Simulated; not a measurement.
# What HF and r²SCAN cost for CHF3S

CHF3S (SMILES FC=S(F)F) has 6 atoms, and is taken here as neutral and with spin multiplicity 1. A run at the r²SCAN-D4/def2-SVP level (79 basis functions) finished in 4.5 s, on 1 thread of an AMD EPYC (Zen 3).

Neighbour distances: S–F 1.65 to 1.72 Å, C–S 1.63 Å, C–F 1.36 Å, C–H 1.08 Å. Single points, run with an electronic-structure code. Hardware for each run: 1 thread of an AMD EPYC (Zen 3).
- r²SCAN-D4 (def2-SVP, 79 functions; no search from other starts): 4.5 s; energy −735.73657 hartree, HOMO–LUMO gap 3.65 eV
- HF (STO-3G, 30 functions): 0.56 s; energy −725.01607 hartree

No cost ratio is given, since the runs differ in settings.

The r²SCAN-D4/def2-SVP run was launched with `dft run input.yaml --threads 1 --pin off --max-ram 2610MiB --events-out events.jsonl --progress --plain --runs-dir runs`.

Each time is the wall time of a single run on a host shared with other jobs, which makes it rough. The program was a development build of December 2026, and later builds may differ in speed. Unless noted, its times include a search for a lower state from other starts. Results belong to these settings; their convergence is not shown here.
